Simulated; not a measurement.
TaS3 at 9 levels of theory: results, times and hardware

TaS3 has 4 atoms, and is taken here with a charge of −1 and with spin multiplicity 5, which need not be its ground state. A run at the RPA@PBE/def2-TZVPD level (181 basis functions) took 7.0 s, on 4 threads of an Arm Neoverse V1, building on an earlier run. Every run below took under a minute.

Neighbour distances: Ta–S 2.24 to 2.42 Å, S–S 2.62 Å. Single points, run with an electronic-structure code. Settings: def2-TZVPD (181 functions); unrestricted; no search from other starts; core potential; started from an earlier run. Each run used 4 threads of an Arm Neoverse V1.

Method     Energy (hartree)  Correlation energy (hartree)  Wall time  Notes
BLYP-D4    −1251.73082       –                             5.5 s
PBE-D4     −1251.26538       –                             4.8 s
r²SCAN-D4  −1251.68328       –                             23 s
BHLYP-D4   −1251.59374       –                             17 s
HSE06-D4   −1251.27797       –                             14 s
PBE0-D4    −1251.29983       –                             14 s
B2PLYP     −1251.21384       –                             28 s       15 frozen orbitals
MP2        −1249.91052       −0.79278                      5.5 s      15 frozen orbitals
RPA@PBE    −1250.33737       −1.31534                      7.0 s      15 frozen orbitals

No ratio to PBE-D4 is drawn for the higher levels, because of a start from an earlier run. The highest filled level lies above zero in at least one run, where the extra charge is then held only by the finite basis.

The RPA@PBE run was launched with:
    dft run in.yaml --threads 4 --pin off --events-out ev --progress --plain --max-ram 3916MiB

Times are wall-clock times, each measured once on a host shared with other jobs, which makes it rough. The times of the program are those of a development build of December 2026. Results belong to these settings; their convergence is not shown here.
